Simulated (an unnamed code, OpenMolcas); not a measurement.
# NO at 9 levels of theory: results, times and hardware

NO has 2 atoms, and is taken here with a charge of +2 and with spin multiplicity 2. A run at the CCSD(T)/pcseg-2 level (60 basis functions) finished in 7.8 s in OpenMolcas, on 1 thread of an Arm Neoverse V1.

Neighbour distances: N–O 1.06 Å. Single points, run with OpenMolcas 26.06.

| Method | Basis | Energy (hartree) | Wall time | Hardware | Notes |
| --- | --- | --- | --- | --- | --- |
| PBE | STO-3G (10 functions) | −126.51463 | 3.0 s | 1 thread, Arm Neoverse V2 | unrestricted |
| SVWN5 | STO-3G (10 functions) | −125.65720 | 2.7 s | 1 thread, Arm Neoverse V2 | unrestricted |
| r²SCAN | STO-3G (10 functions) | −126.59641 | 4.5 s | 1 thread, Arm Neoverse V2 | unrestricted |
| HF | STO-3G (10 functions) | −126.11858 | 1.7 s | 1 thread, Arm Neoverse V2 | unrestricted |
| B3LYP | STO-3G (10 functions) | −126.61593 | 3.9 s | 1 thread, Arm Neoverse V2 | unrestricted |
| M06-2X | STO-3G (10 functions) | −126.62825 | 4.5 s | 1 thread, Arm Neoverse V2 | unrestricted |
| PBE0 | STO-3G (10 functions) | −126.51366 | 3.6 s | 1 thread, Arm Neoverse V2 | unrestricted |
| CCSD(T) | STO-3G (10 functions) | −126.28825 | 2.3 s | 1 thread, Arm Neoverse V2 | 2 frozen orbitals; restricted open-shell |
| CCSD(T) | pcseg-2 (60 functions) | −128.30174 | 7.8 s | 1 thread, Arm Neoverse V1 | 2 frozen orbitals; restricted open-shell |

With matching settings and hardware, r²SCAN/STO-3G took about 1.5 times as long as PBE/STO-3G, and PBE0/STO-3G about 1.2 times. No ratio to PBE/STO-3G is drawn for CCSD(T)/STO-3G or CCSD(T)/pcseg-2, since the runs differ in hardware or settings. ⟨S²⟩ of the unrestricted determinant reaches 1.36, against 0.75 for a pure spin state.

Another geometry was used too. Neighbour distances: N–O 1.10 Å. Single point, computed with the unnamed code. Settings: aug-cc-pVDZ (46 functions); unrestricted; MP2 (2 frozen orbitals). Result: energy −128.13437 hartree, correlation energy −0.22719 hartree.

⟨S²⟩ of the unrestricted determinant reaches 1.60, against 0.75 for a pure spin state.

The CCSD(T)/pcseg-2 run was launched with `pymolcas job.input > job.log`.

Each time is the wall time of a single run on a host shared with other jobs, which makes it rough. The unnamed code was a development build of December 2026. Results belong to these settings; their convergence is not shown here.
